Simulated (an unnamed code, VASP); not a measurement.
# RhSbSe3 at 2 levels of theory: results, times and hardware

The system is a crystal of composition RhSbSe3. A relaxation of cell and atoms at the r²SCAN+rVV10 level (5 atoms, 6×6×6 k mesh) finished in 12 min in VASP, with 1 MPI rank on an Intel Xeon.

Starting cell: 5 atoms, space group Pm-3m, edges of 4.812 Å, angles of 90°, 22.29 Å³ per atom. Relaxation of cell and atoms, computed with VASP 6.6.1. Settings: plane waves to 550 eV with PAW (Rh_pv, Sb, Se); a 6×6×6 k mesh; no spin polarisation. r²SCAN+rVV10 took 12 min with 1 MPI rank on an Intel Xeon. Result: relaxed volume 22.77 Å³/atom, no gap.

The time of r²SCAN+rVV10 includes a first relaxation with PBE, which took 1.9 min.

Starting cell: 10 atoms, space group P1, edges of 4.820, 9.405 and 4.863 Å, angles of 90.8°, 89.2° and 90.5°, 22.04 Å³ per atom. Relaxation of cell and atoms, run with the unnamed code. Settings: plane waves to 420 eV with PAW; a 4×2×4 k mesh; no spin polarisation; PBEsol. Result: relaxed volume 22.93 Å³/atom, no gap.

Each step of the r²SCAN+rVV10 run was launched with `mpirun -np 1 vasp_std > vasp.out`.

Each time is the wall time of a single run on a host shared with other jobs, which makes it rough. The unnamed code was a development build of December 2026. The results hold for the settings shown, and need not be converged.
